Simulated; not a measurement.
# The cost of calculations on Hf16Si15O64

The system is a supercell of composition Hf16Si15O64 with a charge of −4 per cell. A run at the HSE06 level (95 atoms, 1×1×1 k mesh) took 19 s, on one NVIDIA H100 GPU and 4 threads of an AMD EPYC 7R13 (Zen 3), building on an earlier run. Every run below took under a minute.

Cell: 95 atoms, edges of 11.159 Å, angles of 106.9°, 106.9° and 114.8°, 11.19 Å³ per atom. Single points with forces, computed with an electronic-structure code. Settings: a 1×1×1 k mesh; no spin polarisation. Each run used one NVIDIA H100 GPU and 4 threads of an AMD EPYC 7R13 (Zen 3).
- PBE (plane waves to 420 eV with PAW (an earlier set); started from an earlier run): 2.0 s; gap 4.38 eV, largest force 0.014 eV/Å
- r²SCAN (plane waves to 500 eV with PAW (an earlier set)): 2.5 s; gap 4.85 eV, largest force 0.353 eV/Å
- HSE06 (plane waves to 420 eV with PAW (an earlier set); started from an earlier run; also populations and analysis of states): 19 s; gap 6.04 eV, largest force 0.483 eV/Å

No ratio to PBE is drawn for r²SCAN or HSE06, since the runs differ in settings. From PBE to HSE06 the gap goes from 4.38 to 6.04 eV.

Each time is the wall time of a single run on a shared host, where other jobs can slow it. Other jobs may have used the GPU too. The times of the program are those of a development build of December 2026. Gaps lie between the cell's highest filled and lowest empty level on the k mesh. The 1×1×1 mesh is coarse, and a denser one would cost more. Results belong to these settings; their convergence is not shown here.
